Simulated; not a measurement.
# Timings for Si2H6Se: PBE, PBE0 and more

Si2H6Se has 9 atoms, and is taken here with a charge of −1 and with spin multiplicity 2. A run at the PBE0-D4/def2-TZVPD level (197 basis functions) took 19 s, on 4 threads of an Arm Neoverse V1, building on an earlier run.

Neighbour distances: Si–Se 2.29 Å, Si–H 1.49 Å. Single points, computed with an electronic-structure code. Settings: def2-TZVPD (197 functions); unrestricted; no search from other starts; started from an earlier run. Each one ran with 4 threads of an Arm Neoverse V1.
- PBE-D4: 12 s; energy −2983.51786 hartree
- r²SCAN-D4: 28 s; energy −2984.11315 hartree
- PBE0-D4: 19 s; energy −2983.65280 hartree

No ratio to PBE-D4 is drawn for r²SCAN-D4 or PBE0-D4, because of a start from an earlier run. The highest filled level lies above zero in at least one run, where the extra charge is then held only by the finite basis.

The PBE0-D4 run was launched with `dft run in.yaml --threads 4 --pin off --events-out ev --progress --plain --max-ram 3916MiB`.

Times are wall-clock times, each measured once on a host shared with other jobs, which makes it rough. The program was a development build of December 2026, and later builds may differ in speed. Results belong to these settings; their convergence is not shown here.
